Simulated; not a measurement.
CH2AlCl2F at 3 levels of theory: results, times and hardware

CH2AlCl2F (SMILES F[CH2][Al]([Cl])[Cl]) has 7 atoms, and is taken here as neutral and with spin multiplicity 1. A run at the CCSD(T)/def2-SVP level (92 basis functions) finished in 12 s, on 1 thread of an AMD EPYC (Zen 3).

Neighbour distances: Al–Cl 2.10 to 2.11 Å, Al–C 1.98 Å, C–F 1.40 Å, C–H 1.10 Å. Single points, run with an electronic-structure code. Hardware for each run: 1 thread of an AMD EPYC (Zen 3).

Method   Basis                       Energy (hartree)  Correlation energy (hartree)  Wall time  Notes
MP2      def2-TZVPP (216 functions)  −1300.48264       −0.86077                      12 s       17 frozen orbitals
CCSD(T)  def2-SVP (92 functions)     −1299.74561       −0.69498                      12 s       17 frozen orbitals

No cost ratio is given, since the runs differ in settings.

Another geometry was used too. Neighbour distances: Al–Cl 2.02 to 2.03 Å, Al–C 2.03 Å, C–F 1.39 Å, C–H 1.10 Å. Single point, run with an electronic-structure code. Settings: def2-SVP (92 functions); no search from other starts. r²SCAN-D4 took 6.0 s on 1 thread of an AMD EPYC (Zen 3). Result: energy −1301.48532 hartree.

The CCSD(T)/def2-SVP run was launched with:
    dft run input.yaml --threads 1 --pin off --max-ram 2610MiB --events-out events.jsonl --progress --plain --runs-dir runs

Each time is the wall time of a single run on a shared host, where other jobs can slow it. The times of the program are those of a development build of December 2026. Unless noted, its times include a search for a lower state from other starts. Results belong to these settings; their convergence is not shown here.
